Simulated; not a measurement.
# What HF and r²SCAN cost for CLiMgN

CLiMgN has 4 atoms, and is taken here as neutral and with spin multiplicity 1. A run at the r²SCAN-D4/def2-SVP level (55 basis functions) needed 2.9 s, on 1 thread of an Intel Xeon at 2.5 GHz (Skylake/Cascade Lake). Every run below took under ten seconds.

Neighbour distances: Mg–N 2.11 Å, C–N 1.19 Å, Li–C 1.90 Å. Single points, computed with an electronic-structure code. Hardware for each run: 1 thread of an Intel Xeon at 2.5 GHz (Skylake/Cascade Lake).

| Method | Basis | Energy (hartree) | Wall time | Notes |
| --- | --- | --- | --- | --- |
| r²SCAN-D4 | def2-SVP (55 functions) | −300.19145 | 2.9 s | no search from other starts |
| HF | STO-3G (24 functions) | −295.46305 | 0.48 s |  |

No ratio is drawn from the two times, since the runs differ in settings.

The r²SCAN-D4/def2-SVP run was launched with `dft run input.yaml --threads 1 --pin off --max-ram 2610MiB --events-out events.jsonl --progress --plain --runs-dir runs`.

Times are wall-clock times, each measured once on a shared host, where other jobs can slow it. The times of the program are those of a development build of December 2026. Unless noted, its times include a search for a lower state from other starts. The results hold for the settings shown, and need not be converged.
